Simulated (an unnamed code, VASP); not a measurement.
# ScBiF6 at 2 levels of theory: results, times and hardware

The system is a crystal of composition ScBiF6. A relaxation of cell and atoms at the r²SCAN+rVV10 level (8 atoms, 6×6×6 k mesh) needed 34 s in the unnamed code, on 4 threads of an Arm Neoverse V1.

Starting cell: 8 atoms, space group Fm-3m, edges of 6.040 Å, angles of 120°, 120° and 90°, 19.48 Å³ per atom. Relaxation of cell and atoms, computed with the unnamed code. Further output: fields on a grid. Settings: plane waves to 500 eV with PAW; a 6×6×6 k mesh; no spin polarisation. r²SCAN+rVV10 took 34 s on 4 threads of an Arm Neoverse V1. Result: relaxed volume 19.47 Å³/atom, gap 5.84 eV.

The cell is the same as at the start above. Single point with forces, stress and fields on a grid, computed with VASP 6.6.1. Settings: plane waves to 600 eV with PAW (Bi_d, F, Sc_sv); a 6×6×6 k mesh; no spin polarisation; PBEsol. Result: gap 5.29 eV, pressure 0.1 GPa, largest force 0.057 eV/Å.

The r²SCAN+rVV10 run was launched with `dft run input.yaml --threads 4 --pin off --max-ram 4608MiB --backend cpu --events-out ev --progress --plain --runs-dir out`.

Times are wall-clock times, each measured once on a shared host, where other jobs can slow it. The unnamed code was a development build of December 2026, and later builds may differ in speed. Gaps are read on the k mesh, which can miss the band edges. The results hold for the settings shown, and need not be converged.
